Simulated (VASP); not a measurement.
What PBE and r²SCAN cost for Sn2C3

The system is a crystal of composition Sn2C3. A run at the r²SCAN level (10 atoms, 12×12×4 k mesh) needed 64 min in VASP, with 1 MPI rank on an AMD EPYC (Zen 5).

Cell: 10 atoms, space group P-3m1, edges of 4.240, 4.240 and 14.403 Å, angles of 90°, 90° and 120°, 22.42 Å³ per atom. Single points with forces and stress, run with VASP 6.6.1. Settings: a 12×12×4 k mesh; no spin polarisation.

Method  Basis                  Gap (eV)  Pressure (GPa)  Largest force (eV/Å)  Wall time  Hardware                                                 Notes
PBE     PAW (C, Sn_d), 520 eV  none      0.1             0.002                 11 min     1 MPI rank, Intel Xeon Platinum 8488C (Sapphire Rapids)
r²SCAN  PAW (C, Sn_d), 660 eV  none      −1.7            0.125                 64 min     1 MPI rank, AMD EPYC (Zen 5)                             also fields on a grid

No cost ratio is given, since the runs differ in hardware and settings. The time of r²SCAN includes a first step with PBE, which took 21 min.

Each step of the r²SCAN run was launched with:
    mpirun -np 1 vasp_std > vasp.out

Times are wall-clock times, each measured once on a host shared with other jobs, which makes it rough. Results belong to these settings; their convergence is not shown here.
